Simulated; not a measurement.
# Timings for Sn2Ge2: PBE, MP2 and more

Sn2Ge2 has 4 atoms, and is taken here as neutral and with spin multiplicity 5, which need not be its ground state. A run at the MP2/def2-TZVP level (196 basis functions) took 23 s, on 2 threads of an AMD EPYC 7R13 (Zen 3), building on an earlier run. Every run below took under a minute.

Neighbour distances: Sn–Sn 2.92 Å, Sn–Ge 2.70 Å, Ge–Ge 2.47 Å. Single points, run with an electronic-structure code. Settings: unrestricted; no search from other starts. Each one ran with 2 threads of an AMD EPYC 7R13 (Zen 3).
- PBE-D4 (def2-TZVP, 196 functions; core potential; started from an earlier run): 7.5 s; energy −4582.00706 hartree
- revPBE-D4 (def2-TZVP, 196 functions; core potential; started from an earlier run): 8.5 s; energy −4582.41623 hartree
- r²SCAN-D4 (def2-TZVP, 196 functions; core potential; started from an earlier run): 18 s; energy −4582.76127 hartree
- HF (STO-3G, 90 functions): 12 s; energy −16030.00051 hartree
- PBE0-D4 (def2-TZVP, 196 functions; core potential; started from an earlier run): 18 s; energy −4582.11233 hartree
- MP2 (def2-TZVP, 196 functions; 26 frozen orbitals; core potential; started from an earlier run): 23 s; energy −4578.48484 hartree, correlation energy −1.04316 hartree

No ratio to PBE-D4/def2-TZVP is drawn for r²SCAN-D4/def2-TZVP, PBE0-D4/def2-TZVP or MP2/def2-TZVP, because of a start from an earlier run. ⟨S²⟩ of the unrestricted determinant reaches 6.57, against 6.00 for a pure spin state.

The MP2/def2-TZVP run was launched with `dft run in.yaml --threads 2 --pin off --events-out ev --progress --plain --max-ram 32768MiB --backend cpu`.

Each time is the wall time of a single run on a shared host, where other jobs can slow it. The times of the program are those of a development build of December 2026. The results hold for the settings shown, and need not be converged.
